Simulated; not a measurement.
AmO at 2 levels of theory: results, times and hardware

The system is a crystal of composition AmO. A run at the HSE06 level (2 atoms, 8×8×8 k mesh) finished in 1.7 min, on 2 threads of an Intel Xeon Platinum 8488C (Sapphire Rapids), building on an earlier run. Every run below took under five minutes.

Cell: 2 atoms, space group Fm-3m, edges of 3.664 Å, angles of 60°, 17.39 Å³ per atom. Single points with forces, stress and populations, computed with an electronic-structure code. Settings: plane waves to 420 eV with PAW. Each run used 2 threads of an Intel Xeon Platinum 8488C (Sapphire Rapids).

Method  k mesh    Gap (eV)  Pressure (GPa)  Net moment (μB)  Wall time  Notes
PBE+U   10×10×10  none      −12.5           –                2.9 s      U = 4 eV on Am; no spin polarisation
HSE06   8×8×8     none      −5.1            7.00             1.7 min    spin-polarised; started from an earlier run; also fields on a grid

No ratio is drawn from the two times, since the runs differ in settings.

The HSE06 run was launched with:
    dft run input.yaml --threads 2 --pin off --max-ram 3072MiB --backend cpu --events-out ev --progress --plain --runs-dir out

Each time is the wall time of a single run on a shared host, where other jobs can slow it. The times of the program are those of a development build of December 2026. With spin, its times can include a search for a lower state. Some runs may not have reached the lowest state. Results belong to these settings; their convergence is not shown here.
